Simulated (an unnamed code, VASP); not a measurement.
# LaIr2Si2: results and run times by method

The system is a periodic cell of composition LaIr2Si2. A run at the r²SCAN level (25 atoms, 3×3×3 k mesh) finished in 9.3 s in the unnamed code, on 8 threads of an Arm Neoverse V2.

Cell: 25 atoms, space group I4/mmm, edges of 8.352 Å, angles of 103.3°, 112.7° and 112.7°, 17.78 Å³ per atom. Single point with forces and stress, computed with VASP 6.6.1. Settings: plane waves to 500 eV with PAW (Ir, La, Si); a 3×3×3 k mesh; no spin polarisation; PBE. Result: no gap, pressure 0.0 GPa.

Another cell: 25 atoms, space group I4/mmm, edges of 8.334 Å, angles of 103.1°, 112.8° and 112.8°, 17.66 Å³ per atom. Single point with forces and stress, computed with the unnamed code. Settings: plane waves to 500 eV with PAW; a 3×3×3 k mesh; no spin polarisation. r²SCAN took 9.3 s on 8 threads of an Arm Neoverse V2. Result: no gap, pressure 0.0 GPa, largest force 0.033 eV/Å.

The r²SCAN run was launched with `dft run input.yaml --threads 8 --pin off --max-ram 14336MiB --backend cpu --events-out ev --progress --plain --runs-dir out`.

Each time is the wall time of a single run on a shared host, where other jobs can slow it. The unnamed code was a development build of December 2026, and later builds may differ in speed. Results belong to these settings; their convergence is not shown here.
